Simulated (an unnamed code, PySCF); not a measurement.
How long does CCSD(T) take for C5H9NOSi?

C5H9NOSi (SMILES Cc1ccc(N[SiH3])o1) has 17 atoms, and is taken here as neutral and with spin multiplicity 1. A run at the CCSD(T)/def2-SVP level (161 basis functions) took 88 s in the unnamed code, on 4 threads of an Arm Neoverse N1.

Neighbour distances include: Si–N 1.76 Å, C–O 1.36 to 1.38 Å, C–N 1.38 Å, C–C 1.36 to 1.49 Å. Single points, computed with the unnamed code. Hardware for each run: 4 threads of an Arm Neoverse N1.

Method   Basis                       Energy (hartree)  Correlation energy (hartree)  Wall time  Notes
MP2      def2-TZVPP (385 functions)  −614.32823        −1.36962                      27 s       12 frozen orbitals
CCSD(T)  def2-SVP (161 functions)    −613.70673        −1.21664                      88 s       12 frozen orbitals

No ratio is drawn from the two times, since the runs differ in settings.

Another geometry was used too. Neighbour distances include: Si–N 1.73 Å, C–O 1.35 to 1.37 Å, C–N 1.37 Å, C–C 1.36 to 1.49 Å. NMR calculation with field gradients, run with PySCF 2.14.0 (with in-house routines). Settings: pcSseg-1 (188 functions); density fitting; PBE0. Result: mean C shielding 82.3 ppm, mean H shielding 27.75 ppm, HOMO–LUMO gap 5.69 eV.

Neighbour distances include: Si–N 1.73 Å, C–O 1.35 to 1.37 Å, C–N 1.37 Å, C–C 1.36 to 1.49 Å. Single point, run with the unnamed code. Settings: def2-SVP (161 functions); no search from other starts. r²SCAN-D4 took 4.2 s on 4 threads of an Arm Neoverse N1. Result: energy −614.87480 hartree.

The CCSD(T)/def2-SVP run was launched with:
    dft run input.yaml --threads 4 --pin off --max-ram 7830MiB --events-out events.jsonl --progress --plain --runs-dir runs

Each time is the wall time of a single run on a shared host, where other jobs can slow it. The times of the unnamed code are those of a development build of December 2026. Unless noted, its times include a search for a lower state from other starts. Results belong to these settings; their convergence is not shown here.
